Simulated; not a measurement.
# How long does r²SCAN take for MgAu2Se2?

The system is a crystal of composition MgAu2Se2. A relaxation of cell and atoms at the r²SCAN+rVV10 level (10 atoms, 6×6×6 k mesh) took 2.5 min, on 4 threads of an Arm Neoverse V2.

Starting cell: 10 atoms, space group I4/mcm, edges of 6.804 Å, angles of 100.1°, 100.1° and 130.5°, 21.75 Å³ per atom. Relaxation of cell and atoms, run with an electronic-structure code. Settings: plane waves to 500 eV with PAW; a 6×6×6 k mesh; no spin polarisation. r²SCAN+rVV10 took 2.5 min on 4 threads of an Arm Neoverse V2. Result: relaxed volume 22.14 Å³/atom, no gap.

Starting cell: 10 atoms, space group I4/mcm, edges of 6.941 Å, angles of 115.8°, 115.8° and 97.5°, 24.93 Å³ per atom. Relaxation of cell and atoms, run with an electronic-structure code. Settings: plane waves to 420 eV with PAW; a 4×4×4 k mesh; no spin polarisation. PBEsol took 1.9 min on 4 threads of an Arm Neoverse V2. Result: relaxed volume 21.75 Å³/atom, no gap.

The r²SCAN+rVV10 run was launched with `dft run input.yaml --threads 4 --pin off --max-ram 4608MiB --backend cpu --events-out ev --progress --plain --runs-dir out`.

Each time is the wall time of a single run on a host shared with other jobs, which makes it rough. The program was a development build of December 2026, and later builds may differ in speed. The results hold for the settings shown, and need not be converged.
